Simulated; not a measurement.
# What PBE and CCSD(T) cost for Sn5H2

Sn5H2 has 7 atoms, and is taken here as neutral and with spin multiplicity 1. A run at the CCSD(T)/def2-SVP level (140 basis functions) took 54 s, on 4 threads of an Arm Neoverse V2, building on an earlier run. Every run below took under a minute.

Neighbour distances: Sn–Sn 2.81 to 3.34 Å, Sn–H 1.94 to 2.05 Å. Single points, computed with an electronic-structure code. Settings: no search from other starts; core potential; started from an earlier run. Each one ran with 4 threads of an Arm Neoverse V2.

| Method | Basis | Energy (hartree) | Correlation energy (hartree) | HOMO–LUMO gap (eV) | Dipole (D) | Wall time | Notes |
| --- | --- | --- | --- | --- | --- | --- | --- |
| LDA | def2-TZVP (262 functions) | −1071.22322 | – | 1.56 | – | 2.2 s |  |
| PBE-D4 | def2-TZVP (262 functions) | −1072.88981 | – | 1.59 | – | 3.7 s |  |
| r²SCAN-D4 | def2-TZVP (262 functions) | −1073.27482 | – | 1.81 | – | 8.5 s |  |
| HSE06-D4 | def2-TZVP (262 functions) | −1072.90678 | – | 2.19 | – | 9.0 s |  |
| PBE0-D4 | def2-TZVP (262 functions) | −1072.91236 | – | 2.89 | 0.34 | 12 s | also forces |
| r²SCAN0-D4 | def2-TZVP (262 functions) | −1073.12641 | – | 3.03 | – | 13 s |  |
| MP2 | def2-TZVP (262 functions) | −1069.64395 | −1.63087 | – | – | 10 s | 20 frozen orbitals |
| RPA@PBE | def2-TZVP (262 functions) | −1070.09614 | −2.16423 | – | – | 16 s | 20 frozen orbitals |
| CCSD(T) | def2-SVP (140 functions) | −1068.58075 | −0.59891 | – | – | 54 s | 20 frozen orbitals |

No ratio to PBE-D4/def2-TZVP is drawn for the higher levels, because of different settings or a start from an earlier run.

The CCSD(T)/def2-SVP run was launched with `dft run in.yaml --threads 4 --pin off --events-out ev --progress --plain --max-ram 4787MiB`.

Each time is the wall time of a single run on a host shared with other jobs, which makes it rough. The program was a development build of December 2026, and later builds may differ in speed. The results hold for the settings shown, and need not be converged.
